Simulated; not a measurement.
How long does PBE0 take for Cu2N2H4?

Cu2N2H4 has 8 atoms, and is taken here with a charge of +1 and with spin multiplicity 2. A run at the PBE0-D4/def2-TZVP level (176 basis functions) took 16 s, on 4 threads of an Arm Neoverse V2, building on an earlier run. Every run below took under a minute.

Neighbour distances: Cu–Cu 2.22 Å, Cu–N 1.97 Å, N–H 1.02 Å. Single points, computed with an electronic-structure code. Settings: def2-TZVP (176 functions); unrestricted; no search from other starts; started from an earlier run. Each run used 4 threads of an Arm Neoverse V2.

Method     Energy (hartree)  Wall time
PBE-D4     −3392.17916       4.6 s
r²SCAN-D4  −3392.70798       12 s
PBE0-D4    −3392.16555       16 s

No ratio to PBE-D4 is drawn for r²SCAN-D4 or PBE0-D4, because of a start from an earlier run.

The PBE0-D4 run was launched with:
    dft run in.yaml --threads 4 --pin off --events-out ev --progress --plain --max-ram 3916MiB

Times are wall-clock times, each measured once on a host shared with other jobs, which makes it rough. The program was a development build of December 2026, and later builds may differ in speed. The results hold for the settings shown, and need not be converged.
